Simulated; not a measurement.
# How long does r²SCAN take for AlSiNH5ClF?

AlSiNH5ClF has 10 atoms, and is taken here with a charge of +1 and with spin multiplicity 1. A run at the r²SCAN-D4/def2-SVP level (107 basis functions) took 1.3 s, on 2 threads of an Intel Xeon 6975P-C (Granite Rapids). Every run below took under ten seconds.

Neighbour distances include: Al–Cl 1.99 Å, Si–F 1.67 Å, Al–F 2.08 Å, Si–N 1.80 Å. Single points, run with an electronic-structure code. Each run used 2 threads of an Intel Xeon 6975P-C (Granite Rapids).

| Method | Basis | Energy (hartree) | HOMO–LUMO gap (eV) | Wall time | Notes |
| --- | --- | --- | --- | --- | --- |
| r²SCAN-D4 | def2-SVP (107 functions) | −1149.06195 | 6.41 | 1.3 s | no search from other starts |
| HF | STO-3G (42 functions) | −1133.95918 | – | 0.16 s |  |

No cost ratio is given, since the runs differ in settings.

The r²SCAN-D4/def2-SVP run was launched with `dft run input.yaml --threads 2 --pin off --max-ram 4350MiB --events-out events.jsonl --progress --plain --runs-dir runs`.

Each time is the wall time of a single run on a host shared with other jobs, which makes it rough. The program was a development build of December 2026, and later builds may differ in speed. Unless noted, its times include a search for a lower state from other starts. Results belong to these settings; their convergence is not shown here.
